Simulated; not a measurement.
# The cost of calculations on In8P7Cl3

In8P7Cl3 has 18 atoms, and is taken here as neutral and with spin multiplicity 1. A run at the RPA@PBE/def2-SVP level (388 basis functions) needed 25 s, on one NVIDIA H100 GPU and 2 threads of an AMD EPYC 7R13 (Zen 3), building on an earlier run. Every run below took under a minute.

Neighbour distances: In–In 3.06 to 3.51 Å, In–Cl 2.50 to 2.91 Å, In–P 2.38 to 2.64 Å. Single points, run with an electronic-structure code. Settings: no search from other starts; core potential; started from an earlier run. Hardware for each run: one NVIDIA H100 GPU and 2 threads of an AMD EPYC 7R13 (Zen 3).

| Method | Basis | Energy (hartree) | Correlation energy (hartree) | HOMO–LUMO gap (eV) | Dipole (D) | Wall time | Notes |
| --- | --- | --- | --- | --- | --- | --- | --- |
| PBE-D4 | def2-SVP (388 functions) | −5288.98221 | – | 1.04 | – | 20 s |  |
| r²SCAN-D4 | def2-TZVP (770 functions) | −5292.20949 | – | 1.32 | 3.72 | 30 s | density fitting; also forces |
| B3LYP-D4 | def2-TZVP (770 functions) | −5292.60022 | – | 2.12 | – | 27 s | density fitting |
| PBE0-D4 | def2-SVP (388 functions) | −5289.26577 | – | 2.46 | – | 25 s |  |
| MP2 | def2-SVP (388 functions) | −5278.52117 | −1.90738 | – | – | 24 s | 82 frozen orbitals |
| RPA@PBE | def2-SVP (388 functions) | −5279.45111 | −3.10476 | – | – | 25 s | 82 frozen orbitals |

No ratio to PBE-D4/def2-SVP is drawn for the higher levels, because of different settings or a start from an earlier run. A busy host probably lengthened these runs.

Another geometry was used too. Neighbour distances: In–In 2.99 to 3.52 Å, In–Cl 2.39 to 2.84 Å, In–P 2.23 to 2.94 Å. The geometry need not be a minimum. Single point with forces, computed with an electronic-structure code. Settings: def2-mTZVP (508 functions); no search from other starts; density fitting; core potential. PBE0-DH (82 frozen orbitals) took 31 s on one NVIDIA H100 GPU and 2 threads of an AMD EPYC 7R13 (Zen 3). Result: energy −5289.30731 hartree.

A busy host probably lengthened the run of PBE0-DH.

The RPA@PBE/def2-SVP run was launched with `dft run in.yaml --threads 2 --pin off --events-out ev --progress --plain --max-ram 32768MiB --backend cuda --devices 0, --max-vram 18GiB`.

Each time is the wall time of a single run on a shared host, where other jobs can slow it. Other jobs may have used the GPU too. The program was a development build of December 2026, and later builds may differ in speed. Results belong to these settings; their convergence is not shown here.
